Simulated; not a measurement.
Timings for AlH5O3: PBE, CCSD(T) and more

AlH5O3 has 9 atoms, and is taken here as neutral and with spin multiplicity 1. A run at the CCSD(T)/def2-TZVPP level (205 basis functions) needed 67 s, on 4 threads of an Intel Xeon at 2.5 GHz. Every run below took under five minutes.

Neighbour distances: Al–O 1.79 to 1.97 Å, O–O 1.45 Å, Al–H 1.59 Å, O–H 0.96 to 0.99 Å. The geometry need not be a minimum. Single points, run with an electronic-structure code. Hardware for each run: 4 threads of an Intel Xeon at 2.5 GHz.

Method     Basis                       Energy (hartree)  Correlation energy (hartree)  HOMO–LUMO gap (eV)  Wall time  Notes
LDA        def2-TZVPP (205 functions)  −468.49649        –                             –                   1.5 s
PBE-D4     def2-TZVPP (205 functions)  −470.81519        –                             –                   2.3 s
B97M-V     def2-TZVPP (205 functions)  −471.06467        –                             –                   7.0 s
r²SCAN-D4  def2-TZVPP (205 functions)  −471.05177        –                             –                   4.0 s
HF         STO-3G (29 functions)       −463.43386        –                             –                   0.30 s
B3LYP-D4   def2-TZVPP (205 functions)  −471.22580        –                             –                   3.7 s
PBE0-D4    def2-TZVPP (205 functions)  −470.83198        –                             7.35                3.6 s
ωB97M-V    def2-TZVPP (205 functions)  −471.09768        –                             –                   8.0 s
PBE-QIDH   def2-TZVPP (205 functions)  −470.70981        –                             –                   7.5 s      8 frozen orbitals
MP2        def2-QZVPP (391 functions)  −470.40389        −0.90013                      –                   25 s       8 frozen orbitals
RPA@PBE    def2-TZVPP (205 functions)  −470.75239        −1.32008                      –                   6.0 s      8 frozen orbitals
CCSD(T)    def2-TZVPP (205 functions)  −470.37281        −0.88716                      –                   67 s       8 frozen orbitals

With matching settings and hardware, PBE-QIDH/def2-TZVPP took about 3.3 times as long as PBE-D4/def2-TZVPP, RPA@PBE/def2-TZVPP about 2.7 times and CCSD(T)/def2-TZVPP about 30 times. No ratio to PBE-D4/def2-TZVPP is drawn for MP2/def2-QZVPP, since the runs differ in settings.

The CCSD(T)/def2-TZVPP run was launched with:
    dft run in.yaml --threads 4 --pin off --events-out ev --progress --plain --max-ram 9574MiB

Times are wall-clock times, each measured once on a host shared with other jobs, which makes it rough. The times of the program are those of a development build of December 2026. Unless noted, its times include a search for a lower state from other starts. The results hold for the settings shown, and need not be converged.
